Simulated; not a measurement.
# CH4NZn at 2 levels of theory: results, times and hardware

CH4NZn (SMILES N[CH][ZnH]) has 7 atoms, and is taken here as neutral and with spin multiplicity 2. A run at the r²SCAN-D4/def2-SVP level (79 basis functions) took 5.1 s, on 1 thread of an Arm Neoverse V1.

Neighbour distances include: Zn–C 1.98 Å, C–N 1.40 Å, Zn–H 1.55 Å, N–H 1.01 Å. Single points, computed with an electronic-structure code. Settings: unrestricted. Each run used 1 thread of an Arm Neoverse V1.

| Method | Basis | Energy (hartree) | Wall time | Notes |
| --- | --- | --- | --- | --- |
| r²SCAN-D4 | def2-SVP (79 functions) | −1874.16552 | 5.1 s | no search from other starts |
| HF | STO-3G (32 functions) | −1850.82433 | 8.4 s |  |

No ratio is drawn from the two times, since the runs differ in settings. ⟨S²⟩ of the unrestricted determinant reaches 2.59, against 0.75 for a pure spin state.

The r²SCAN-D4/def2-SVP run was launched with `dft run input.yaml --threads 1 --pin off --max-ram 2610MiB --events-out events.jsonl --progress --plain --runs-dir runs`.

Each time is the wall time of a single run on a shared host, where other jobs can slow it. The times of the program are those of a development build of December 2026. Unless noted, its times include a search for a lower state from other starts. The results hold for the settings shown, and need not be converged.
